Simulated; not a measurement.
# CH3FMoO2S at 2 levels of theory: results, times and hardware

CH3FMoO2S has 9 atoms, and is taken here as neutral and with spin multiplicity 3, which need not be its ground state. A run at the r²SCAN-D4/def2-SVP level (120 basis functions) took 6.3 s, on 2 threads of an Arm Neoverse V2.

Neighbour distances include: Mo–S 2.34 Å, Mo–O 1.64 to 1.66 Å, Mo–C 1.95 Å, S–H 1.34 Å. No bond of normal length joins CH2MoO2S and HF, which come within 1.38 Å. Single points, run with an electronic-structure code. Settings: unrestricted. Each one ran with 2 threads of an Arm Neoverse V2.

| Method | Basis | Energy (hartree) | Wall time | Notes |
| --- | --- | --- | --- | --- |
| r²SCAN-D4 | def2-SVP (120 functions) | −756.11664 | 6.3 s | no search from other starts; core potential |
| HF | STO-3G (59 functions) | −4613.96613 | 17 s |  |

No ratio is drawn from the two times, since the runs differ in settings. ⟨S²⟩ of the unrestricted determinant reaches 2.65, against 2.00 for a pure spin state.

The r²SCAN-D4/def2-SVP run was launched with `dft run input.yaml --threads 2 --pin off --max-ram 5220MiB --events-out events.jsonl --progress --plain --runs-dir runs`.

Times are wall-clock times, each measured once on a host shared with other jobs, which makes it rough. The program was a development build of December 2026, and later builds may differ in speed. Unless noted, its times include a search for a lower state from other starts. The results hold for the settings shown, and need not be converged.
